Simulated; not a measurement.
C2H8BIn at 2 levels of theory: results, times and hardware

C2H8BIn has 12 atoms, and is taken here as neutral and with spin multiplicity 1. A run at the r²SCAN-D4/def2-SVP level (108 basis functions) needed 2.4 s, on 2 threads of an Arm Neoverse V1. Every run below took under ten seconds.

Neighbour distances include: In–B 2.79 Å, C–C 1.53 Å, B–C 1.63 Å, C–H 1.09 to 1.10 Å. Single points, run with an electronic-structure code. Each run used 2 threads of an Arm Neoverse V1.

Method     Basis                     Energy (hartree)  Wall time  Notes
r²SCAN-D4  def2-SVP (108 functions)  −295.92740        2.4 s      no search from other starts; core potential
HF         STO-3G (50 functions)     −5786.67152       0.44 s

No ratio is drawn from the two times, since the runs differ in settings.

The r²SCAN-D4/def2-SVP run was launched with:
    dft run input.yaml --threads 2 --pin off --max-ram 4350MiB --events-out events.jsonl --progress --plain --runs-dir runs

Times are wall-clock times, each measured once on a shared host, where other jobs can slow it. The times of the program are those of a development build of December 2026. Unless noted, its times include a search for a lower state from other starts. The results hold for the settings shown, and need not be converged.
